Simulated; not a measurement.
Timings for CdZnS2: PBE, G₀W₀@PBE and more

The system is a crystal of composition CdZnS2. A run at the G₀W₀@PBE level (4 atoms, 6×6×2 k mesh) needed 23 s, on one NVIDIA H100 GPU and 2 threads of an AMD EPYC 7R13 (Zen 3).

Cell: 4 atoms, space group P3m1, edges of 3.965, 3.965 and 6.575 Å, angles of 90°, 90° and 120°, 22.38 Å³ per atom. Single points, computed with an electronic-structure code. Settings: no spin polarisation.

Method      Basis        k mesh   Gap (eV)  Pressure (GPa)  Largest force (eV/Å)  Wall time  Hardware                                            Notes
PBE         PAW, 420 eV  12×12×4  1.39      1.7             0.037                 10 s       2 threads, Arm Neoverse V1                          also forces, stress and bands on a path
r²SCAN      PAW, 500 eV  6×6×4    1.88      0.0             0.005                 8.0 s      2 threads, Arm Neoverse V1                          also forces and stress
HSE06       PAW, 420 eV  6×6×2    2.49      0.7             0.129                 47 s       4 threads, Arm Neoverse N1                          also forces, stress and fields on a grid
PBE0        PAW, 420 eV  6×6×4    3.14      0.6             0.127                 1.7 min    2 threads, Intel Xeon 6975P-C (Granite Rapids)      also forces, stress, bands on a path and fields on a grid
G₀W₀@HSE06  PAW, 420 eV  6×6×2    2.92      –               –                     69 s       1 × NVIDIA H100 + 2 threads, AMD EPYC 7R13 (Zen 3)  490 empty bands; screening to 180 eV; contour deformation
G₀W₀@PBE    PAW, 420 eV  6×6×2    2.34      –               –                     23 s       1 × NVIDIA H100 + 2 threads, AMD EPYC 7R13 (Zen 3)  490 empty bands; screening to 180 eV; contour deformation
G₀W₀@PBE0   PAW, 420 eV  6×6×2    3.12      –               –                     70 s       1 × NVIDIA H100 + 2 threads, AMD EPYC 7R13 (Zen 3)  490 empty bands; screening to 180 eV; contour deformation

No ratio to PBE is drawn for the higher levels, since the runs differ in hardware or settings. The 2.92 eV of G₀W₀@HSE06 is a quasiparticle gap; its starting point has 2.49 eV.

Starting cell: 4 atoms, space group P3m1, edges of 3.988, 3.988 and 6.610 Å, angles of 90°, 90° and 120°, 22.76 Å³ per atom. Relaxation of cell and atoms, computed with an electronic-structure code. Settings: plane waves to 500 eV with PAW; a 9×9×4 k mesh; no spin polarisation. r²SCAN took 90 s on 1 thread of an Intel Xeon Platinum 8375C (Ice Lake). Result: relaxed volume 22.38 Å³/atom, gap 1.88 eV.

The r²SCAN (relaxation) run was launched with:
    dft run input.yaml --threads 1 --pin off --max-ram 2560MiB --backend cpu --events-out ev --progress --plain --runs-dir out

Each time is the wall time of a single run on a shared host, where other jobs can slow it. Other jobs may have used the GPU too. The times of the program are those of a development build of December 2026. Gaps are read on the k mesh, which can miss the band edges. The results hold for the settings shown, and need not be converged.
